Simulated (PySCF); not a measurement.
# What CAM-B3LYP and PBE0 cost for MgH2Cl2

MgH2Cl2 has 5 atoms, and is taken here with a charge of +2 and with spin multiplicity 1. An NMR calculation at the PBE0/pcSseg-2 level (142 basis functions) finished in 8.0 s in PySCF, on 1 thread of an Arm Neoverse V2.

Neighbour distances: Mg–Cl 2.42 Å, Cl–H 1.31 Å. TDDFT calculation with polarisability, computed with PySCF 2.14.0 (with in-house routines). Settings: def2-SVPD (91 functions); density fitting. CAM-B3LYP (6 singlets and 2 triplets) took 4.2 s on 1 thread of an Arm Neoverse V2. Result: lowest singlet excitation 6.23 eV, HOMO–LUMO gap 9.70 eV.

The geometry is the same as above. NMR calculation with field gradients, computed with PySCF 2.14.0 (with in-house routines). Settings: pcSseg-2 (142 functions); density fitting. PBE0 took 8.0 s on 1 thread of an Arm Neoverse V2. Result: mean H shielding 25.56 ppm, HOMO–LUMO gap 7.42 eV.

Each time is the wall time of a single run on a host shared with other jobs, which makes it rough. The results hold for the settings shown, and need not be converged.
